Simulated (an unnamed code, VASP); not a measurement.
# Timings for ScSi11N16: PBE, HSE06 and more

The system is a supercell of composition ScSi11N16 with a charge of −1 per cell. A run at the HSE06 level (28 atoms, 1×1×1 shifted k mesh) needed 11 s in the unnamed code, on 8 threads of an Arm Neoverse V2, building on an earlier run.

Cell: 28 atoms, edges of 7.663, 7.663 and 5.852 Å, angles of 90°, 90° and 120°, 10.63 Å³ per atom. Single points with forces, computed with the unnamed code. Settings: a 1×1×1 shifted k mesh; no spin polarisation. Each one ran with 8 threads of an Arm Neoverse V2.

| Method | Basis | Gap (eV) | Largest force (eV/Å) | Wall time | Notes |
| --- | --- | --- | --- | --- | --- |
| PBE | PAW (an earlier set), 550 eV | 4.77 | 0.015 | 2.2 s |  |
| r²SCAN | PAW (an earlier set), 500 eV | 5.31 | 0.287 | 3.1 s |  |
| HSE06 | PAW (an earlier set), 420 eV | 6.38 | 0.208 | 11 s | started from an earlier run; also populations and analysis of states |

No ratio to PBE is drawn for r²SCAN or HSE06, since the runs differ in settings.

The cell is the same as above. Single points with forces and stress, run with VASP 6.6.1. Settings: a 1×1×1 shifted k mesh; no spin polarisation.

| Method | Basis | Largest force (eV/Å) | Hardware | Notes |
| --- | --- | --- | --- | --- |
| PBE | PAW (N, Sc_sv, Si), 520 eV | 0.200 | 1 MPI rank, Intel Xeon Platinum 8481C (Sapphire Rapids) |  |
| r²SCAN | PAW (N, Sc_sv, Si), 580 eV | 0.371 | 1 MPI rank, Intel Xeon | symmetry off |
| HSE06 | PAW (N, Sc_sv, Si), 520 eV | 0.297 | 1 MPI rank, Intel Xeon | PRECFOCK = Fast; symmetry off; also fields on a grid |

The HSE06 (unnamed code) run was launched with `dft run input.yaml --threads 8 --pin off --max-ram 19783MiB --backend cpu --events-out ev --progress --plain --runs-dir out`.

Each time is the wall time of a single run on a shared host, where other jobs can slow it. The unnamed code was a development build of December 2026, and later builds may differ in speed. Gaps lie between the cell's highest filled and lowest empty level on the k mesh. The 1×1×1 mesh is coarse, and a denser one would cost more. The results hold for the settings shown, and need not be converged.
